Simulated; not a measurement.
# The cost of calculations on C2H7FOSeSi

C2H7FOSeSi (SMILES CO[SiH](F)[Se]C) has 13 atoms, and is taken here as neutral and with spin multiplicity 1. A run at the CCSD(T)/def2-TZVPP level (312 basis functions) needed 12 s, on one NVIDIA H100 GPU and 2 threads of an AMD EPYC 7R13 (Zen 3).

Neighbour distances include: Si–Se 2.25 Å, C–Se 1.96 Å, Si–F 1.59 Å, Si–O 1.62 Å. Single points, run with an electronic-structure code. Each run used one NVIDIA H100 GPU and 2 threads of an AMD EPYC 7R13 (Zen 3).

| Method | Basis | Energy (hartree) | Correlation energy (hartree) | HOMO–LUMO gap (eV) | Dipole (D) | Wall time | Notes |
| --- | --- | --- | --- | --- | --- | --- | --- |
| PBE-D4 | def2-TZVPP (312 functions) | −2945.99863 | – | 4.64 | 2.31 | 2.6 s | also forces |
| r²SCAN-D4 | def2-TZVPP (312 functions) | −2946.62966 | – | 5.17 | 2.39 | 2.7 s | also forces |
| B3LYP-D4 | def2-TZVPP (312 functions) | −2946.87014 | – | 6.20 | 2.45 | 3.0 s | also forces |
| PBE0-D4 | def2-TZVPP (312 functions) | −2946.11841 | – | 6.68 | – | 2.4 s |  |
| ωB97X-V | def2-TZVPP (312 functions) | −2946.44266 | – | 11.03 | – | 3.9 s |  |
| B2PLYP | def2-TZVPP (312 functions) | −2946.11636 | – | – | – | 6.5 s | 18 frozen orbitals |
| MP2 | def2-QZVPP (597 functions) | −2944.82520 | −1.60650 | – | – | 9.0 s | 18 frozen orbitals |
| CCSD(T) | def2-TZVPP (312 functions) | −2944.46117 | −1.31176 | – | – | 12 s | 18 frozen orbitals |

No ratio to PBE-D4/def2-TZVPP is drawn for the higher levels, because of different settings or a GPU on a shared host.

The CCSD(T)/def2-TZVPP run was launched with `dft run in.yaml --threads 2 --pin off --events-out ev --progress --plain --max-ram 22528MiB --backend cuda --devices 0, --max-vram 18GiB`.

Each time is the wall time of a single run on a shared host, where other jobs can slow it. Other jobs may have used the GPU too. The program was a development build of December 2026, and later builds may differ in speed. Unless noted, its times include a search for a lower state from other starts. Results belong to these settings; their convergence is not shown here.
